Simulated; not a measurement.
What PBE and HSE06 cost for Li7ScNb8O24

The system is a supercell of composition Li7ScNb8O24 with a charge of +1 per cell. A run at the HSE06 level (40 atoms, 1×1×1 shifted k mesh) needed 1.7 min, on 8 threads of an Intel Xeon Platinum 8375C (Ice Lake), building on an earlier run. Every run below took under five minutes.

Cell: 40 atoms, edges of 5.550, 11.101 and 11.101 Å, angles of 55.7°, 10.90 Å³ per atom. Single points with forces, computed with an electronic-structure code. Settings: a 1×1×1 shifted k mesh; spin-polarised; total moment held. Each run used 8 threads of an Intel Xeon Platinum 8375C (Ice Lake).

Method  Basis                         Gap (eV)  Largest force (eV/Å)  Net moment (μB)  Wall time  Notes
PBE     PAW (an earlier set), 550 eV  0.22      0.030                 1.00             8.5 s
r²SCAN  PAW (an earlier set), 500 eV  0.31      0.192                 1.00             25 s
HSE06   PAW (an earlier set), 420 eV  0.82      0.614                 1.00             1.7 min    started from an earlier run; also populations, field gradients and analysis of states

No ratio to PBE is drawn for r²SCAN or HSE06, since the runs differ in settings. At one k point in this cell, the results of HSE06 may be off.

The HSE06 run was launched with:
    dft run input.yaml --threads 8 --pin off --max-ram 18841MiB --backend cpu --events-out ev --progress --plain --runs-dir out

Times are wall-clock times, each measured once on a host shared with other jobs, which makes it rough. The program was a development build of December 2026, and later builds may differ in speed. With spin, its times can include a search for a lower state. Gaps lie between the cell's highest filled and lowest empty level on the k mesh. The 1×1×1 mesh is coarse, and a denser one would cost more. The results hold for the settings shown, and need not be converged.
